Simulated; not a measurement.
# The cost of calculations on GaNH2O

GaNH2O has 5 atoms, and is taken here as neutral and with spin multiplicity 3, which need not be its ground state. A run at the r²SCAN-D4/def2-SVP level (70 basis functions) took 6.3 s, on 1 thread of an AMD EPYC (Zen 3). Every run below took under ten seconds.

Neighbour distances: Ga–O 1.69 Å, N–H 1.01 Å. No bond of normal length joins GaO and NH2, which come within 1.99 Å. Single points, run with an electronic-structure code. Settings: unrestricted. Each one ran with 1 thread of an AMD EPYC (Zen 3).
- r²SCAN-D4 (def2-SVP, 70 functions; no search from other starts): 6.3 s; energy −2055.46616 hartree
- HF (STO-3G, 30 functions): 8.4 s; energy −2029.63033 hartree

No cost ratio is given, since the runs differ in settings. ⟨S²⟩ of the unrestricted determinant reaches 2.82, against 2.00 for a pure spin state.

The r²SCAN-D4/def2-SVP run was launched with `dft run input.yaml --threads 1 --pin off --max-ram 2610MiB --events-out events.jsonl --progress --plain --runs-dir runs`.

Times are wall-clock times, each measured once on a host shared with other jobs, which makes it rough. The times of the program are those of a development build of December 2026. Unless noted, its times include a search for a lower state from other starts. Results belong to these settings; their convergence is not shown here.
